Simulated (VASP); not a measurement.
# Br at 3 levels of theory: results, times and hardware

The system is a crystal of composition Br. A run at the HSE06 level (2 atoms, 1×1×1 k mesh) finished in 5.4 min in VASP, with 1 MPI rank on an Intel Xeon 6975P-C (Granite Rapids). Every run below took under ten minutes.

Cell: 2 atoms, space group Pmmm, edges of 11.000, 11.500 and 12.000 Å, angles of 90°, 759.00 Å³ per atom. Single points with forces and stress, computed with VASP 6.6.1. Settings: a 1×1×1 k mesh; no spin polarisation.
- PBE (plane waves to 500 eV with PAW (Br)): 68 s with 1 MPI rank on an Intel Xeon; largest force 0.336 eV/Å
- r²SCAN (plane waves to 520 eV with PAW (Br)): 3.5 min with 1 MPI rank on an Intel Xeon 6975P-C (Granite Rapids); largest force 0.049 eV/Å
- HSE06 (plane waves to 520 eV with PAW (Br)): 5.4 min with 1 MPI rank on an Intel Xeon 6975P-C (Granite Rapids); largest force 0.163 eV/Å

No ratio to PBE is drawn for r²SCAN or HSE06, since the runs differ in hardware and settings. The times of r²SCAN and HSE06 include a first step with PBE, which took 36 s and 50 s.

Each step of the HSE06 run was launched with `mpirun -np 1 vasp_gam > vasp.out`.

Each time is the wall time of a single run on a shared host, where other jobs can slow it. The results hold for the settings shown, and need not be converged.
